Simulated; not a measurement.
# ScTi3N3 at 2 levels of theory: results, times and hardware

The system is a crystal of composition ScTi3N3. A run at the r²SCAN level (7 atoms, 10×10×4 k mesh) took 32 s, on 1 thread of an Arm Neoverse V1. Every run below took under a minute.

Cell: 7 atoms, space group P4/mmm, edges of 3.013, 3.013 and 8.788 Å, angles of 90°, 11.40 Å³ per atom. Single points with forces and stress, run with an electronic-structure code. Settings: no spin polarisation. Each run used 1 thread of an Arm Neoverse V1.

| Method | Basis | k mesh | Gap (eV) | Pressure (GPa) | Largest force (eV/Å) | Wall time |
| --- | --- | --- | --- | --- | --- | --- |
| PBE | PAW, 420 eV | 8×8×4 | none | 0.1 | 0.045 | 9.1 s |
| r²SCAN | PAW, 500 eV | 10×10×4 | none | −2.3 | 0.081 | 32 s |

No ratio is drawn from the two times, since the runs differ in settings.

The r²SCAN run was launched with `dft run input.yaml --threads 1 --pin off --max-ram 2560MiB --backend cpu --events-out ev --progress --plain --runs-dir out`.

Each time is the wall time of a single run on a host shared with other jobs, which makes it rough. The times of the program are those of a development build of December 2026. The results hold for the settings shown, and need not be converged.
